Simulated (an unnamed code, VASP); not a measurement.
# What PBE and HSE06 cost for Mo3Zn

The system is a crystal of composition Mo3Zn. A run at the HSE06 level (4 atoms, 4×4×4 k mesh) finished in 34 s in the unnamed code, on 2 threads of an Arm Neoverse N1.

Cell: 4 atoms, space group Pm-3m, edges of 3.943 Å, angles of 90°, 15.33 Å³ per atom. Single points with forces and stress, run with the unnamed code. Settings: no spin polarisation.
- PBE (plane waves to 420 eV with PAW; 7×7×7 mesh): 1.3 s on 2 threads of an Arm Neoverse V1; no gap, pressure −1.3 GPa
- r²SCAN (plane waves to 500 eV with PAW; 4×4×4 mesh): 5.2 s on 1 thread of an Arm Neoverse V1; no gap, pressure −4.6 GPa
- HSE06 (plane waves to 420 eV with PAW; 4×4×4 mesh; also DOS and fields on a grid): 34 s on 2 threads of an Arm Neoverse N1; no gap, pressure −6.6 GPa
- PBE0 (plane waves to 420 eV with PAW; 4×4×4 mesh; also DOS and fields on a grid): 38 s on 2 threads of an Arm Neoverse N1; no gap, pressure −6.6 GPa

No ratio to PBE is drawn for r²SCAN, HSE06 or PBE0, since the runs differ in hardware and settings.

The starting cell is the same as above. Relaxations of cell and atoms, run with VASP 6.6.1. Settings: no spin polarisation. Each one ran with 1 MPI rank on an AMD EPYC (Zen 5).
- PBEsol (plane waves to 500 eV with PAW (Mo_sv, Zn); 12×12×12 mesh): relaxed volume 14.75 Å³/atom, no gap
- r²SCAN (plane waves to 550 eV with PAW (Mo_sv, Zn); 4×4×4 mesh): relaxed volume 15.07 Å³/atom, no gap

The HSE06 run was launched with `dft run input.yaml --threads 2 --pin off --max-ram 5632MiB --backend cpu --events-out ev --progress --plain --runs-dir out`.

Times are wall-clock times, each measured once on a host shared with other jobs, which makes it rough. The times of the unnamed code are those of a development build of December 2026. Results belong to these settings; their convergence is not shown here.
